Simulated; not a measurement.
# C6H16BNSi: results and run times by method

C6H16BNSi has 25 atoms, and is taken here with a charge of +1 and with spin multiplicity 2. A run at the B2GP-PLYP/def2-SVP level (210 basis functions) took 64 s, on 4 threads of an AMD EPYC 7R13 (Zen 3).

Neighbour distances include: Si–N 1.80 Å, Si–C 1.86 to 2.01 Å, C–N 1.54 Å, B–N 1.42 Å. No bond of normal length joins C6H15BNSi and H, which come within 1.36 Å. The geometry need not be a minimum. Single point, run with an electronic-structure code. Settings: def2-TZVPP (514 functions); unrestricted. LC-ωPBE took 12 s on one NVIDIA H100 GPU and 4 threads of an AMD EPYC 7R13 (Zen 3). Result: energy −606.71146 hartree.

Another geometry was used too. Neighbour distances include: Si–N 1.78 Å, Si–C 1.87 Å, C–N 1.46 Å, B–N 1.39 Å. Single point with forces, computed with an electronic-structure code. Settings: def2-SVP (210 functions); unrestricted. B2GP-PLYP (13 frozen orbitals) took 64 s on 4 threads of an AMD EPYC 7R13 (Zen 3). Result: energy −606.12169 hartree.

The B2GP-PLYP/def2-SVP run was launched with `dft run in.yaml --threads 4 --pin off --events-out ev --progress --plain --max-ram 66560MiB --backend cpu`.

Each time is the wall time of a single run on a host shared with other jobs, which makes it rough. Other jobs may have used the GPU too. The times of the program are those of a development build of December 2026. Unless noted, its times include a search for a lower state from other starts. Results belong to these settings; their convergence is not shown here.
